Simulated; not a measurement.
# The cost of calculations on Ta2Ga

The system is a crystal of composition Ta2Ga. A run at the r²SCAN level (6 atoms, 8×8×8 k mesh) took 77 s, on 1 thread of an Intel Xeon at 2.5 GHz (Skylake/Cascade Lake).

Cell: 6 atoms, space group I4/mcm, edges of 5.148 Å, angles of 104.4°, 104.4° and 120.1°, 17.04 Å³ per atom. Single points with forces and stress, computed with an electronic-structure code. Settings: an 8×8×8 k mesh; no spin polarisation. Each run used 1 thread of an Intel Xeon at 2.5 GHz (Skylake/Cascade Lake).
- PBE (plane waves to 420 eV with PAW; also bands on a path, DOS, Bader charges, populations and fields on a grid): 4.0 min; no gap, pressure 0.0 GPa, largest force 0.004 eV/Å
- r²SCAN (plane waves to 500 eV with PAW): 77 s; no gap, pressure −3.4 GPa, largest force 0.062 eV/Å

No ratio is drawn from the two times, since the runs differ in settings.

The r²SCAN run was launched with `dft run input.yaml --threads 1 --pin off --max-ram 2560MiB --backend cpu --events-out ev --progress --plain --runs-dir out`.

Times are wall-clock times, each measured once on a shared host, where other jobs can slow it. The times of the program are those of a development build of December 2026. Results belong to these settings; their convergence is not shown here.
